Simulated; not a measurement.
Th2OsSi3: results and run times by method

The system is a crystal of composition Th2OsSi3. A run at the B3LYP level (6 atoms, 6×6×6 k mesh) needed 3.8 min, on 8 threads of an Arm Neoverse V1. Every run below took under five minutes.

Cell: 6 atoms, space group Imm2, edges of 7.785 Å, angles of 149.6°, 148.5° and 44.3°, 20.73 Å³ per atom. Single points with forces, stress, populations and fields on a grid, computed with an electronic-structure code. Settings: plane waves to 420 eV with PAW; a 6×6×6 k mesh; no spin polarisation. Hardware for each run: 8 threads of an Arm Neoverse V1.

Method  Gap (eV)  Pressure (GPa)  Largest force (eV/Å)  Wall time  Notes
PBE     none      0.0             0.067                 5.0 s
B3LYP   none      3.4             0.241                 3.8 min    also DOS

No ratio is drawn from the two times, since the runs differ in settings.

Starting cell: 6 atoms, space group Imm2, edges of 7.785 Å, angles of 149.6°, 148.5° and 44.3°, 20.73 Å³ per atom. Relaxation at fixed volume, computed with an electronic-structure code. Settings: plane waves to 500 eV with PAW; an 8×8×8 k mesh; no spin polarisation. r²SCAN took 68 s on 8 threads of an Arm Neoverse V1. Result: no gap.

The B3LYP run was launched with:
    dft run input.yaml --threads 8 --pin off --max-ram 12288MiB --backend cpu --events-out ev --progress --plain --runs-dir out

Each time is the wall time of a single run on a shared host, where other jobs can slow it. The times of the program are those of a development build of December 2026. Results belong to these settings; their convergence is not shown here.
